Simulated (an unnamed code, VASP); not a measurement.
# The cost of calculations on Ba2VFeO6

The system is a crystal of composition Ba2VFeO6. A run at the r²SCAN level (10 atoms, 4×4×4 k mesh) took 12 s in the unnamed code, on 1 thread of an Intel Xeon Platinum 8259CL (Cascade Lake).

Cell: 10 atoms, space group Fm-3m, edges of 5.622 Å, angles of 60°, 12.57 Å³ per atom. Single point with forces, stress and fields on a grid, computed with VASP 6.6.1. Settings: plane waves to 600 eV with PAW (Ba_sv, Fe, O, V_sv); a 7×7×7 k mesh; no spin polarisation; PBE. Result: no gap, pressure −3.6 GPa, largest force 0.452 eV/Å.

Another cell: 10 atoms, space group Fm-3m, edges of 5.769 Å, angles of 60°, 13.58 Å³ per atom. Single point with forces and stress, computed with the unnamed code. Settings: plane waves to 500 eV with PAW; a 4×4×4 k mesh; no spin polarisation. r²SCAN took 12 s on 1 thread of an Intel Xeon Platinum 8259CL (Cascade Lake). Result: no gap, pressure −18.1 GPa, largest force 0.169 eV/Å.

The r²SCAN run was launched with `dft run input.yaml --threads 1 --pin off --max-ram 2560MiB --backend cpu --events-out ev --progress --plain --runs-dir out`.

Times are wall-clock times, each measured once on a host shared with other jobs, which makes it rough. The unnamed code was a development build of December 2026, and later builds may differ in speed. Results belong to these settings; their convergence is not shown here.
